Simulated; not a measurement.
# The cost of calculations on C2B2

C2B2 has 4 atoms, and is taken here with a charge of +1 and with spin multiplicity 2. A run at the PBE0-D4/def2-TZVP level (124 basis functions) finished in 7.0 s, on 4 threads of an Arm Neoverse V1. Every run below took under ten seconds.

Neighbour distances: C–C 1.70 Å, B–C 1.50 Å. Single points, computed with an electronic-structure code. Settings: def2-TZVP (124 functions); unrestricted. Hardware for each run: 4 threads of an Arm Neoverse V1.
- PBE-D4 (no search from other starts; started from an earlier run): 1.4 s; energy −125.15092 hartree
- r²SCAN-D4 (no search from other starts; started from an earlier run): 2.5 s; energy −125.23921 hartree
- PBE0-D4: 7.0 s; energy −125.14434 hartree

No ratio to PBE-D4 is drawn for r²SCAN-D4 or PBE0-D4, because of different settings or a start from an earlier run. ⟨S²⟩ of the unrestricted determinant reaches 1.08, against 0.75 for a pure spin state.

The PBE0-D4 run was launched with `dft run in.yaml --threads 4 --pin off --events-out ev --progress --plain --max-ram 3916MiB`.

Times are wall-clock times, each measured once on a shared host, where other jobs can slow it. The program was a development build of December 2026, and later builds may differ in speed. Unless noted, its times include a search for a lower state from other starts. Results belong to these settings; their convergence is not shown here.
